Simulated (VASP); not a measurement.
# What PBE and r²SCAN cost for AmSeO

The system is a crystal of composition AmSeO. A run at the r²SCAN level (6 atoms, 8×8×4 k mesh) finished in 15 min in VASP, with 4 MPI ranks on an Intel Xeon Platinum 8375C (Ice Lake).

Cell: 6 atoms, space group P4/nmm, edges of 3.900, 3.900 and 7.130 Å, angles of 90°, 18.08 Å³ per atom. Single points with forces and stress, run with VASP 6.6.1. Settings: plane waves to 600 eV with PAW (Am, O, Se); an 8×8×4 k mesh. Each run used 1 MPI rank on an Intel Xeon Platinum 8488C (Sapphire Rapids).

| Method | Gap (eV) | Pressure (GPa) | Largest force (eV/Å) | Net moment (μB) | Wall time | Notes |
| --- | --- | --- | --- | --- | --- | --- |
| LDA | none | −9.7 | 0.465 | 10.19 | 7.8 min | spin-polarised; also populations |
| PBE | none | −10.2 | 0.935 | – | 4.8 min | no spin polarisation |

No cost ratio is given, since the runs differ in settings.

Another cell: 6 atoms, space group P4/nmm, edges of 3.913, 3.913 and 7.085 Å, angles of 90°, 18.08 Å³ per atom. Single point with forces, stress and populations, run with VASP 6.6.1. Settings: plane waves to 800 eV with PAW (Am, O, Se); an 8×8×4 k mesh; spin-polarised. r²SCAN took 15 min with 4 MPI ranks on an Intel Xeon Platinum 8375C (Ice Lake). Result: no gap, pressure −1.7 GPa, largest force 0.110 eV/Å, net moment 2.13 μB.

The time of r²SCAN includes a first step with PBE, which took 5.6 min.

Each step of the r²SCAN run was launched with `mpirun -np 4 vasp_std > vasp.out`.

Each time is the wall time of a single run on a shared host, where other jobs can slow it. Some runs may not have reached the lowest state. Results belong to these settings; their convergence is not shown here.
